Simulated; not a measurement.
How long does CCSD(T) take for C2H5AlLi?

C2H5AlLi (SMILES [Li][CH2][Al+][CH3]) has 9 atoms, and is taken here with a charge of +1 and with spin multiplicity 1. A run at the CCSD(T)/def2-TZVP level (143 basis functions) finished in 21 s, on 1 thread of an Arm Neoverse V2.

Neighbour distances: Al–C 1.86 to 1.93 Å, Li–C 2.03 Å, C–H 1.11 to 1.12 Å. Single points, run with an electronic-structure code. Each run used 1 thread of an Arm Neoverse V2.

Method   Basis                       Energy (hartree)  Correlation energy (hartree)  HOMO–LUMO gap (eV)  Wall time  Notes
PBE0     def2-TZVPD (179 functions)  −328.73952        –                             5.64                7.8 s      also forces
CCSD(T)  def2-TZVP (143 functions)   −328.32849        −0.49692                      –                   21 s       7 frozen orbitals

No ratio is drawn from the two times, since the runs differ in settings.

Another geometry was used too. Neighbour distances: Al–C 1.91 to 1.98 Å, Li–C 2.01 Å, C–H 1.10 to 1.11 Å. Single point, computed with an electronic-structure code. Settings: def2-SVP (80 functions); no search from other starts. r²SCAN-D4 took 2.2 s on 1 thread of an Arm Neoverse V2. Result: energy −328.71146 hartree.

The CCSD(T)/def2-TZVP run was launched with:
    dft run input.yaml --threads 1 --pin off --max-ram 2610MiB --events-out events.jsonl --progress --plain --runs-dir runs

Times are wall-clock times, each measured once on a host shared with other jobs, which makes it rough. The program was a development build of December 2026, and later builds may differ in speed. Unless noted, its times include a search for a lower state from other starts. The results hold for the settings shown, and need not be converged.
